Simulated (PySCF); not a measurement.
# What BLYP and B3LYP cost for CH7AuS2

CH7AuS2 has 11 atoms, and is taken here as neutral and with spin multiplicity 1. A run at the B3LYP level (117 basis functions) took 6.7 s in PySCF, on 2 threads of an Arm Neoverse V1, building on an earlier run.

Neighbour distances: Au–S 2.45 Å, Au–C 2.03 Å, S–H 1.35 to 1.37 Å, C–H 1.10 Å. No bond of normal length joins CH5AuS and H2S, which come within 2.48 Å. Single points with forces, run with PySCF 2.14.0. Settings: Au def2-SVP with ECP60, C def2-SVP, H def2-SVP, S def2-SVP (117 functions); density fitting; started from an earlier run. Hardware for each run: 2 threads of an Arm Neoverse V1.

| Method | Energy (hartree) | HOMO–LUMO gap (eV) | Dipole (D) | Wall time |
| --- | --- | --- | --- | --- |
| BLYP | −974.10070 | 4.51 | 3.21 | 7.2 s |
| BP86 | −974.40274 | 4.64 | 3.12 | 6.8 s |
| B3LYP | −974.25553 | 5.97 | 3.33 | 6.7 s |
| TPSSh | −974.17275 | 5.44 | 3.18 | 11 s |

No ratio to BLYP is drawn for B3LYP or TPSSh, because of a start from an earlier run.

The B3LYP run was launched with `OMP_NUM_THREADS=2 python run.py`.

Times are wall-clock times, each measured once on a shared host, where other jobs can slow it. Results belong to these settings; their convergence is not shown here.
